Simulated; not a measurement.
# Mg4 at 3 levels of theory: results, times and hardware

Mg4 has 4 atoms, and is taken here as neutral and with spin multiplicity 3, which need not be its ground state. A run at the PBE0/def2-TZVPD level (140 basis functions) needed 15 s, on 4 threads of an Arm Neoverse V1.

Neighbour distances: Mg–Mg 3.06 Å. Single points, run with an electronic-structure code. Settings: def2-TZVPD (140 functions); unrestricted; no search from other starts. Hardware for each run: 4 threads of an Arm Neoverse V1.

| Method | Energy (hartree) | Wall time | Notes |
| --- | --- | --- | --- |
| PBE | −799.76653 | 7.0 s | started from an earlier run |
| r²SCAN | −800.14140 | 19 s | started from an earlier run |
| PBE0 | −799.83440 | 15 s |  |

No ratio to PBE is drawn for r²SCAN or PBE0, because of different settings or a start from an earlier run.

The PBE0 run was launched with `dft run in.yaml --threads 4 --pin off --events-out ev --progress --plain --max-ram 3916MiB`.

Times are wall-clock times, each measured once on a host shared with other jobs, which makes it rough. The program was a development build of December 2026, and later builds may differ in speed. The results hold for the settings shown, and need not be converged.
